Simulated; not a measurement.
# The cost of calculations on C2H9BO2

C2H9BO2 has 14 atoms, and is taken here as neutral and with spin multiplicity 1. A run at the CCSD(T)/def2-TZVPP level (281 basis functions) finished in 4.2 min, on 4 threads of an Arm Neoverse V2.

Neighbour distances: B–O 1.37 Å, B–C 1.57 Å, O–H 0.96 to 0.97 Å, C–H 1.09 to 1.10 Å. No bond of normal length joins C2H7BO and H2O, which come within 1.95 Å. Single points, run with an electronic-structure code. Each one ran with 4 threads of an Arm Neoverse V2.

| Method | Basis | Energy (hartree) | Correlation energy (hartree) | HOMO–LUMO gap (eV) | Dipole (D) | Wall time | Notes |
| --- | --- | --- | --- | --- | --- | --- | --- |
| LDA | def2-TZVPP (281 functions) | −254.96113 | – | 5.61 | – | 1.1 s |  |
| BLYP-D4 | def2-TZVPP (281 functions) | −257.03742 | – | 5.76 | – | 1.9 s |  |
| B97M-V | def2-TZVPP (281 functions) | −257.08208 | – | 6.68 | – | 9.0 s |  |
| r²SCAN-D4 | def2-TZVPP (281 functions) | −256.97153 | – | 6.53 | 3.28 | 4.2 s | also forces |
| HSE06-D4 | def2-TZVPP (281 functions) | −256.80660 | – | 7.80 | – | 2.9 s |  |
| PBE0-D4 | def2-TZVPP (281 functions) | −256.82116 | – | 8.60 | – | 2.6 s |  |
| ωB97X-V | def2-TZVPP (281 functions) | −257.03289 | – | 13.00 | – | 7.0 s |  |
| B2PLYP | def2-TZVPP (281 functions) | −256.91184 | – | – | – | 5.5 s | 5 frozen orbitals |
| MP2 | def2-QZVPP (555 functions) | −256.61942 | −1.03366 | – | – | 25 s | 5 frozen orbitals |
| RPA@PBE | def2-TZVPP (281 functions) | −257.09027 | −1.56551 | – | – | 6.5 s | 5 frozen orbitals |
| CCSD(T) | def2-TZVPP (281 functions) | −256.61450 | −1.04133 | – | – | 4.2 min | 5 frozen orbitals |

With matching settings and hardware, B2PLYP/def2-TZVPP took about 4.8 times as long as LDA/def2-TZVPP, RPA@PBE/def2-TZVPP about 5.7 times and CCSD(T)/def2-TZVPP about 220 times. No ratio to LDA/def2-TZVPP is drawn for r²SCAN-D4/def2-TZVPP or MP2/def2-QZVPP, since the runs differ in settings.

The CCSD(T)/def2-TZVPP run was launched with `dft run in.yaml --threads 4 --pin off --events-out ev --progress --plain --max-ram 10444MiB`.

Times are wall-clock times, each measured once on a host shared with other jobs, which makes it rough. The program was a development build of December 2026, and later builds may differ in speed. Unless noted, its times include a search for a lower state from other starts. The results hold for the settings shown, and need not be converged.
